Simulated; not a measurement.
# How long does B3LYP take for CH4LiNSi?

CH4LiNSi has 8 atoms, and is taken here as neutral and with spin multiplicity 1. A geometry optimisation at the B3LYP-D4/def2-SVP level (75 basis functions) finished in 37 s, on 1 thread of an Intel Xeon Platinum 8488C (Sapphire Rapids). Every run below took under five minutes.

Neighbour distances at the start include: Si–C 1.77 Å, C–N 1.39 Å, Li–N 1.73 Å, Li–C 2.45 Å. Geometry optimisations, run with an electronic-structure code.
- PBE (def2-SVP, 75 functions): 29 s on 1 thread of an Intel Xeon Platinum 8488C (Sapphire Rapids); energy −391.77855 hartree, dipole 8.37 D
- B3LYP-D4 (def2-SVP, 75 functions): 37 s on 1 thread of an Intel Xeon Platinum 8488C (Sapphire Rapids); energy −392.10789 hartree, dipole 8.84 D
- PBE0-D4 (6-31G*, 72 functions; no search from other starts): 95 s on 1 thread of an Intel Xeon at 2.5 GHz (Skylake/Cascade Lake); energy −391.95885 hartree, dipole 9.88 D

No ratio to PBE/def2-SVP is drawn for B3LYP-D4/def2-SVP or PBE0-D4/6-31G*, because of different hardware or settings or possibly different numbers of steps.

The B3LYP-D4/def2-SVP run was launched with `dft run input.yaml --threads 1 --pin off --max-ram 2048MiB --backend cpu --events-out ev --progress --plain --runs-dir out`.

Each time is the wall time of a single run on a shared host, where other jobs can slow it. The program was a development build of December 2026, and later builds may differ in speed. Unless noted, its times include a search for a lower state from other starts. Results belong to these settings; their convergence is not shown here.
